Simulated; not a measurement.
# What LDA and CCSD(T) cost for C2H4FO

C2H4FO (SMILES [CH2]OCF) has 8 atoms, and is taken here as neutral and with spin multiplicity 2. A run at the CCSD(T)/def2-TZVPP level (180 basis functions) finished in 1.9 min, on 4 threads of an Arm Neoverse V2. Every run below took under five minutes.

Neighbour distances: C–F 1.37 Å, C–O 1.36 to 1.38 Å, C–H 1.08 to 1.10 Å. Single points, computed with an electronic-structure code. Settings: unrestricted. Each run used 4 threads of an Arm Neoverse V2.

| Method | Basis | Energy (hartree) | Correlation energy (hartree) | Dipole (D) | Wall time | Notes |
| --- | --- | --- | --- | --- | --- | --- |
| LDA | def2-TZVPP (180 functions) | −251.80335 | – | – | 0.65 s |  |
| BLYP-D4 | def2-TZVPP (180 functions) | −253.66755 | – | – | 1.4 s |  |
| B97M-V | def2-TZVPP (180 functions) | −253.65153 | – | – | 6.5 s |  |
| r²SCAN-D4 | def2-TZVPP (180 functions) | −253.59182 | – | 1.06 | 3.4 s | also forces |
| HSE06-D4 | def2-TZVPP (180 functions) | −253.43502 | – | – | 2.1 s |  |
| LC-ωPBE | def2-TZVPP (180 functions) | −253.56975 | – | – | 1.9 s |  |
| PBE0-D4 | def2-TZVPP (180 functions) | −253.44724 | – | – | 2.0 s |  |
| B2PLYP | def2-TZVPP (180 functions) | −253.53973 | – | – | 2.9 s | 4 frozen orbitals |
| MP2 | def2-QZVPP (348 functions) | −253.28373 | −0.86058 | – | 11 s | 4 frozen orbitals |
| RPA@PBE | def2-TZVPP (180 functions) | −253.63158 | −1.27014 | – | 3.1 s | 4 frozen orbitals |
| CCSD(T) | def2-TZVPP (180 functions) | −253.26263 | −0.85110 | – | 1.9 min | 4 frozen orbitals |

No ratio to LDA/def2-TZVPP is drawn for the higher levels, because of different settings or searches for a lower state.

The CCSD(T)/def2-TZVPP run was launched with `dft run in.yaml --threads 4 --pin off --events-out ev --progress --plain --max-ram 10444MiB`.

Times are wall-clock times, each measured once on a host shared with other jobs, which makes it rough. The program was a development build of December 2026, and later builds may differ in speed. Unless noted, its times include a search for a lower state from other starts. Results belong to these settings; their convergence is not shown here.
